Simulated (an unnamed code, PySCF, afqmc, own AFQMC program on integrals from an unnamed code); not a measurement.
# C2H5 at 21 levels of theory: results, times and hardware

C2H5 has 7 atoms, and is taken here as neutral and with spin multiplicity 2. A run at the CCSDT(Q)/cc-pVTZ level (130 basis functions) finished in 51 s in the unnamed code, on one NVIDIA H100 GPU and 5 threads of an AMD EPYC 7R13 (Zen 3).

Neighbour distances: C–C 1.49 Å, C–H 1.08 to 1.10 Å. Single points, computed with the unnamed code.

| Method | Basis | Energy (hartree) | Correlation energy (hartree) | Wall time | Hardware | Notes |
| --- | --- | --- | --- | --- | --- | --- |
| BLYP | cc-pVQZ (260 functions) | −79.14145 | – | 1.7 s | 1 × NVIDIA H100 + 5 threads, AMD EPYC 7R13 (Zen 3) | unrestricted |
| PBE | cc-pVQZ (260 functions) | −79.06984 | – | 1.9 s | 1 × NVIDIA H100 + 5 threads, AMD EPYC 7R13 (Zen 3) | unrestricted |
| r²SCAN | cc-pVQZ (260 functions) | −79.13950 | – | 2.1 s | 1 × NVIDIA H100 + 5 threads, AMD EPYC 7R13 (Zen 3) | unrestricted |
| HF | cc-pVQZ (260 functions) | −78.63318 | – | 3.1 s | 1 thread, AMD EPYC 7R13 (Zen 3) | unrestricted |
| B3LYP | cc-pVQZ (260 functions) | −79.19835 | – | 1.9 s | 1 × NVIDIA H100 + 5 threads, AMD EPYC 7R13 (Zen 3) | unrestricted |
| PBE0 | cc-pVQZ (260 functions) | −79.08742 | – | 2.3 s | 1 × NVIDIA H100 + 5 threads, AMD EPYC 7R13 (Zen 3) | unrestricted |
| ωB97M-V | cc-pVQZ (260 functions) | −79.13097 | – | 3.0 s | 1 × NVIDIA H100 + 5 threads, AMD EPYC 7R13 (Zen 3) | unrestricted |
| B2PLYP | cc-pVQZ (260 functions) | −79.11415 | – | 2.2 s | 1 × NVIDIA H100 + 5 threads, AMD EPYC 7R13 (Zen 3) | 2 frozen orbitals; unrestricted |
| RPA@PBE | cc-pVQZ (260 functions) | −79.24698 | −0.63336 | 2.8 s | 1 × NVIDIA H100 + 5 threads, AMD EPYC 7R13 (Zen 3) | 2 frozen orbitals; unrestricted |
| CCSD(T) | cc-pVQZ (260 functions) | −79.02567 | −0.39249 | 3.3 s | 1 × NVIDIA H100 + 5 threads, AMD EPYC 7R13 (Zen 3) | 2 frozen orbitals; unrestricted |
| CCSDT(Q) | cc-pVTZ (130 functions) | −79.00355 | −0.37557 | 51 s | 1 × NVIDIA H100 + 5 threads, AMD EPYC 7R13 (Zen 3) | 2 frozen orbitals; unrestricted |
| CCSDTQ | 6-31G (28 functions) | −78.76707 | −0.19865 | 30 s | 1 × NVIDIA H100 + 5 threads, AMD EPYC 7R13 (Zen 3) | 2 frozen orbitals; unrestricted |
| full CI | STO-3G (15 functions) | −77.78666 | – | 8.0 s | 1 thread, AMD EPYC 7R13 (Zen 3) | 2 frozen orbitals; restricted open-shell |

No ratio to PBE/cc-pVQZ is drawn for the higher levels, because of different hardware or settings or searches for a lower state.

Neighbour distances at the start: C–C 1.48 Å, C–H 1.08 to 1.10 Å. Geometry optimisations, computed with the unnamed code. Settings: def2-TZVPP (132 functions); unrestricted. Each run used 2 threads of an AMD EPYC (Zen 3).

| Method | Energy (hartree) | Correlation energy (hartree) | Dipole (D) | Wall time | Notes |
| --- | --- | --- | --- | --- | --- |
| PBE-D4 | −79.06832 | – | 0.34 | 36 s |  |
| r²SCAN-D4 | −79.13633 | – | 0.30 | 46 s |  |
| B3LYP-D4 | −79.19813 | – | 0.31 | 40 s |  |
| B2PLYP | −79.10447 | – | – | 1.7 min | 2 frozen orbitals |
| MP2 | −78.95979 | −0.32944 | – | 84 s | 2 frozen orbitals |

No ratio to PBE-D4 is drawn for the higher levels, because of different settings or possibly different numbers of steps.

Another geometry was used too. Neighbour distances: C–C 1.48 Å, C–H 1.09 to 1.11 Å. Single point, run with afqmc (an in-house AFQMC program). Settings: def2-TZVP (92 functions); unrestricted; 13 correlated electrons; integrals made beforehand. AFQMC/HF (phaseless, with the HF trial state; statistical error 0.62 millihartree) result: energy −78.99245 hartree.

Another geometry was used too. Neighbour distances: C–C 1.52 Å, C–H 1.11 to 1.13 Å. Single points, computed with PySCF 2.14.0 (with in-house routines). Settings: ma-def2-TZVP (100 functions); unrestricted.

| Method | Energy (hartree) | Correlation energy (hartree) | Dipole (D) | Notes |
| --- | --- | --- | --- | --- |
| BLYP-D3(BJ) | −79.12669 | – | 0.78 | density fitting |
| r²SCAN-D3(BJ) | −79.11898 | – | 0.73 | density fitting |
| HF | −78.61221 | – | 0.62 | density fitting |
| PBE0-D3(BJ) | −79.06911 | – | 0.75 | density fitting |
| MP2 | −78.92962 | −0.31740 | – | 2 frozen orbitals |
| CCSD(T) | −78.97564 | −0.36341 | – | 2 frozen orbitals |

No ratio to BLYP-D3(BJ) is drawn for the higher levels, because of different hardware or settings or a very short run. MP2 gives 87 % of the correlation energy of CCSD(T).

The CCSDT(Q)/cc-pVTZ run was launched with `dft run in.yaml --threads 5 --pin off --events-out ev --progress --plain --max-ram 130560MiB --backend cuda --devices 0, --max-vram 75GiB`.

Times are wall-clock times, each measured once on a host shared with other jobs, which makes it rough. Other jobs may have used the GPU too. The times of the unnamed code are those of a development build of December 2026. Unless noted, its times include a search for a lower state from other starts. Results belong to these settings; their convergence is not shown here.
